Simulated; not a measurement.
# Si72N95Se: results and run times by method

The system is a supercell of composition Si72N95Se with a charge of +1 per cell. A run at the HSE06 level (168 atoms, 1×1×1 shifted k mesh) finished in 70 s, on one NVIDIA GB200 GPU and 8 threads of an Arm Neoverse V2.

Cell: 168 atoms, edges of 15.249, 15.249 and 8.731 Å, angles of 90°, 90° and 120°, 10.47 Å³ per atom. Single points with forces, populations and analysis of states, run with an electronic-structure code. Settings: a 1×1×1 shifted k mesh; no spin polarisation; symmetry off.

| Method | Basis | Gap (eV) | Largest force (eV/Å) | Wall time | Hardware |
| --- | --- | --- | --- | --- | --- |
| LDA | PAW, 420 eV | 4.10 | 0.060 | 11 s | 1 × NVIDIA H100 + 4 threads, AMD EPYC 7R13 (Zen 3) |
| PBE | PAW, 420 eV | 4.26 | 0.036 | 12 s | 1 × NVIDIA H100 + 4 threads, AMD EPYC 7R13 (Zen 3) |
| r²SCAN | PAW, 500 eV | 4.82 | 0.107 | 16 s | 1 × NVIDIA H100 + 4 threads, AMD EPYC 7R13 (Zen 3) |
| HSE06 | PAW, 420 eV | 5.56 | 0.118 | 70 s | 1 × NVIDIA GB200 + 8 threads, Arm Neoverse V2 |
| PBE0 | PAW, 420 eV | 6.32 | 0.123 | 2.3 min | 1 × NVIDIA H100 + 4 threads, AMD EPYC 7R13 (Zen 3) |

No ratio to PBE is drawn for r²SCAN, HSE06 or PBE0, because of different hardware or settings or a GPU on a shared host. The gap is 1.30 eV wider with HSE06 than with PBE.

The HSE06 run was launched with `dft run in.yaml --threads 8 --pin off --max-ram 118750MiB --runs-dir r --events-out ev --progress --plain --backend cuda --devices 0, --max-vram 170GiB`.

Times are wall-clock times, each measured once on a host shared with other jobs, which makes it rough. Other jobs may have used the GPU too. The times of the program are those of a development build of December 2026. Gaps lie between the cell's highest filled and lowest empty level on the k mesh. The 1×1×1 mesh is coarse, and a denser one would cost more. The results hold for the settings shown, and need not be converged.
